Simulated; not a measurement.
# Timings for SnSi2HF: HF and r²SCAN

SnSi2HF (SMILES F[SiH]=[Sn]=[Si]) has 5 atoms, and is taken here as neutral and with spin multiplicity 1. A run at the r²SCAN-D4/def2-SVP level (81 basis functions) took 1.8 s, on 2 threads of an Intel Xeon Platinum 8259CL (Cascade Lake). Every run below took under ten seconds.

Neighbour distances: Sn–Si 2.44 to 2.50 Å, Si–F 1.63 Å, Si–H 1.47 Å. Single points, run with an electronic-structure code. Each run used 2 threads of an Intel Xeon Platinum 8259CL (Cascade Lake).
- r²SCAN-D4 (def2-SVP, 81 functions; no search from other starts; core potential): 1.8 s; energy −893.41452 hartree, HOMO–LUMO gap 1.25 eV
- HF (STO-3G, 51 functions): 1.1 s; energy −6632.94821 hartree

No ratio is drawn from the two times, since the runs differ in settings.

The r²SCAN-D4/def2-SVP run was launched with `dft run input.yaml --threads 2 --pin off --max-ram 4350MiB --events-out events.jsonl --progress --plain --runs-dir runs`.

Each time is the wall time of a single run on a shared host, where other jobs can slow it. The program was a development build of December 2026, and later builds may differ in speed. Unless noted, its times include a search for a lower state from other starts. The results hold for the settings shown, and need not be converged.
